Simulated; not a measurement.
# The cost of calculations on GeSiNH5Cl4

GeSiNH5Cl4 has 12 atoms, and is taken here as neutral and with spin multiplicity 1. A run at the CCSD(T)/def2-TZVPP level finished in 9.9 s, on one NVIDIA H100 GPU and 2 threads of an AMD EPYC 7R13 (Zen 3).

Neighbour distances include: Ge–Cl 2.17 to 2.18 Å, Ge–N 2.22 Å, Si–N 1.82 Å, Si–H 1.48 to 1.49 Å. Single points, run with an electronic-structure code. Settings: def2-TZVPP. Each run used one NVIDIA H100 GPU and 2 threads of an AMD EPYC 7R13 (Zen 3).

| Method | Energy (hartree) | Dipole (D) | Wall time | Notes |
| --- | --- | --- | --- | --- |
| LDA | −4254.60676 | 5.15 | 1.9 s | also forces |
| PBE-D4 | −4264.06554 | 5.11 | 1.9 s | also forces |
| B97M-V | −4264.39550 | 5.12 | 3.4 s | also forces |
| r²SCAN-D4 | −4265.16081 | 5.31 | 2.3 s | also forces |
| B3LYP-D4 | −4265.48844 | 5.28 | 3.5 s | also forces |
| PBE0-D4 | −4264.30020 | 5.32 | 3.4 s | also forces |
| ωB97M-V | −4265.09153 | 5.30 | 4.3 s | also forces |
| PBE-QIDH | −4263.54087 | – | 2.3 s |  |
| MP2 | −4261.30249 | – | 1.5 s |  |
| CCSD(T) | −4261.44182 | – | 9.9 s |  |

No ratio to PBE-D4 is drawn for the higher levels, because of different settings or a GPU on a shared host.

Times are wall-clock times, each measured once on a host shared with other jobs, which makes it rough. Other jobs may have used the GPU too. The program was a development build of December 2026, and later builds may differ in speed. Unless noted, its times include a search for a lower state from other starts. Results belong to these settings; their convergence is not shown here.
